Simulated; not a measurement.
# BSiN: results and run times by method

BSiN has 3 atoms, and is taken here with a charge of +1 and with spin multiplicity 2. A run at the CCSD(T)/cc-pVDZ level (46 basis functions) needed 16 s, on 1 thread of an Arm Neoverse V2. Every run below took under a minute.

Neighbour distances: Si–N 1.61 Å, B–Si 1.86 Å. Single points, run with an electronic-structure code. Settings: unrestricted. Hardware for each run: 1 thread of an Arm Neoverse V2.

| Method | Basis | Energy (hartree) | Correlation energy (hartree) | Wall time | Notes |
| --- | --- | --- | --- | --- | --- |
| PBE | cc-pVDZ (46 functions) | −368.25103 | – | 7.5 s |  |
| B97M-V | cc-pVDZ (46 functions) | −368.42523 | – | 24 s |  |
| r²SCAN | cc-pVDZ (46 functions) | −368.42466 | – | 16 s |  |
| HF | cc-pVDZ (46 functions) | −367.54570 | – | 2.0 s |  |
| B3LYP | cc-pVDZ (46 functions) | −368.50470 | – | 8.0 s |  |
| PBE0 | cc-pVDZ (46 functions) | −368.26467 | – | 7.5 s |  |
| ωB97M-V | cc-pVDZ (46 functions) | −368.43346 | – | 31 s |  |
| B2PLYP | cc-pVDZ (46 functions) | −368.27885 | – | 14 s | 7 frozen orbitals |
| MP2 | def2-SVP (46 functions) | −367.57135 | −0.19617 | 2.7 s | 7 frozen orbitals |
| RPA@PBE | cc-pVDZ (46 functions) | −367.95391 | −0.50974 | 9.0 s | 7 frozen orbitals |
| CCSD(T) | cc-pVDZ (46 functions) | −367.81500 | −0.26930 | 16 s | 7 frozen orbitals |

No ratio to PBE/cc-pVDZ is drawn for the higher levels, because of different settings or searches for a lower state. ⟨S²⟩ of the unrestricted determinant reaches 2.49, against 0.75 for a pure spin state. The T1 diagnostic reaches 0.091, so coupled cluster is less dependable here than usual.

The CCSD(T)/cc-pVDZ run was launched with `dft run in.yaml --threads 1 --pin off --events-out ev --progress --plain --max-ram 2393MiB`.

Times are wall-clock times, each measured once on a shared host, where other jobs can slow it. The times of the program are those of a development build of December 2026. Unless noted, its times include a search for a lower state from other starts. The results hold for the settings shown, and need not be converged.
